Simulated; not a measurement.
# Timings for C2H6F2Si2: PBE, CCSD(T) and more

C2H6F2Si2 (SMILES F[SiH2]C=C[SiH2]F) has 12 atoms, and is taken here as neutral and with spin multiplicity 1. A run at the CCSD(T)/def2-TZVPP level (292 basis functions) needed 5.5 s, on one NVIDIA H100 GPU and 2 threads of an AMD EPYC 7R13 (Zen 3). Every run below took under ten seconds.

Neighbour distances include: Si–F 1.61 Å, Si–C 1.85 to 1.87 Å, C–C 1.34 Å, Si–H 1.48 Å. Single points, computed with an electronic-structure code. Each one ran with one NVIDIA H100 GPU and 2 threads of an AMD EPYC 7R13 (Zen 3).

| Method | Basis | Energy (hartree) | Correlation energy (hartree) | HOMO–LUMO gap (eV) | Dipole (D) | Wall time | Notes |
| --- | --- | --- | --- | --- | --- | --- | --- |
| PBE-D4 | def2-TZVPP (292 functions) | −858.13848 | – | 4.82 | 2.43 | 3.1 s | also forces |
| r²SCAN-D4 | def2-TZVPP (292 functions) | −858.55567 | – | 5.21 | 2.48 | 2.7 s | also forces |
| PBE0-D4 | def2-TZVPP (292 functions) | −858.20720 | – | 6.91 | – | 2.9 s |  |
| ωB97M-V | def2-TZVPP (292 functions) | −858.60677 | – | 11.19 | 2.51 | 3.6 s | also forces |
| ωB97X-V | def2-TZVPP (292 functions) | −858.55561 | – | 11.43 | – | 3.9 s |  |
| B2PLYP | def2-TZVPP (292 functions) | −858.32144 | – | – | – | 3.2 s | 14 frozen orbitals |
| MP2 | def2-QZVPP (548 functions) | −857.40996 | −1.14672 | – | – | 5.5 s | 14 frozen orbitals |
| CCSD(T) | def2-TZVPP (292 functions) | −857.37491 | −1.14321 | – | – | 5.5 s | 14 frozen orbitals |

No ratio to PBE-D4/def2-TZVPP is drawn for the higher levels, because of different settings or a GPU on a shared host.

The CCSD(T)/def2-TZVPP run was launched with `dft run in.yaml --threads 2 --pin off --events-out ev --progress --plain --max-ram 22528MiB --backend cuda --devices 0, --max-vram 18GiB`.

Each time is the wall time of a single run on a shared host, where other jobs can slow it. Other jobs may have used the GPU too. The times of the program are those of a development build of December 2026. Unless noted, its times include a search for a lower state from other starts. Results belong to these settings; their convergence is not shown here.
